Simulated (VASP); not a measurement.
# Timings for Pd3B: PBE, r²SCAN and more

The system is a crystal of composition Pd3B. A run at the r²SCAN level (4 atoms, 9×9×10 k mesh) needed 3.0 min in VASP, with 1 MPI rank on an Intel Xeon. Every run below took under five minutes.

Cell: 4 atoms, space group P4/mmm, edges of 4.327, 4.327 and 2.882 Å, angles of 90°, 13.49 Å³ per atom. Single points with forces and stress, computed with VASP 6.6.1. Settings: plane waves to 500 eV with PAW (B, Pd); a 12×12×16 k mesh; no spin polarisation. Hardware for each run: 1 MPI rank on an Intel Xeon.

| Method | Gap (eV) | Pressure (GPa) | Wall time |
| --- | --- | --- | --- |
| PBE | none | −0.3 | 97 s |
| RPBE | none | 3.8 | 95 s |

Another cell: 4 atoms, space group P4/mmm, edges of 3.635, 3.635 and 3.322 Å, angles of 90°, 10.98 Å³ per atom. Single point with forces, stress and fields on a grid, computed with VASP 6.6.1. Settings: plane waves to 550 eV with PAW (B, Pd); a 9×9×10 k mesh; no spin polarisation. r²SCAN took 3.0 min with 1 MPI rank on an Intel Xeon. Result: no gap, pressure 59.5 GPa.

The time of r²SCAN includes a first step with PBE, which took 44 s.

Each step of the r²SCAN run was launched with `mpirun -np 1 vasp_std > vasp.out`.

Each time is the wall time of a single run on a host shared with other jobs, which makes it rough. Results belong to these settings; their convergence is not shown here.
